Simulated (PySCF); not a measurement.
# The cost of calculations on C6H9B

C6H9B (SMILES BC12CC3C(C1)C32) has 16 atoms, and is taken here as neutral and with spin multiplicity 1. An NMR calculation at the PBE0/pcSseg-1 level (164 basis functions) finished in 15 s in PySCF, on 1 thread of an Arm Neoverse V2. Every run below took under a minute.

Neighbour distances: C–C 1.50 to 1.59 Å, B–C 1.55 Å, C–H 1.07 to 1.09 Å, B–H 1.17 Å. NMR calculations with field gradients, computed with PySCF 2.14.0 (with in-house routines). Settings: density fitting. Each one ran with 1 thread of an Arm Neoverse V2.

| Method | Basis | Mean C shielding (ppm) | Mean H shielding (ppm) | HOMO–LUMO gap (eV) | Wall time | Notes |
| --- | --- | --- | --- | --- | --- | --- |
| HCTH407 | pcSseg-1 (164 functions) | 145.4 | 28.20 | 3.72 | 25 s | also a triplet excitation |
| PBE0 | pcSseg-1 (164 functions) | 149.9 | 28.22 | 5.83 | 15 s |  |
| mPW1PW91 | MINI (44 functions) | 189.2 | 26.79 | 6.22 | 3.7 s | continuum solvent, chloroform |

No ratio to HCTH407/pcSseg-1 is drawn for PBE0/pcSseg-1 or mPW1PW91/MINI, since the runs differ in settings.

Each time is the wall time of a single run on a shared host, where other jobs can slow it. Results belong to these settings; their convergence is not shown here.
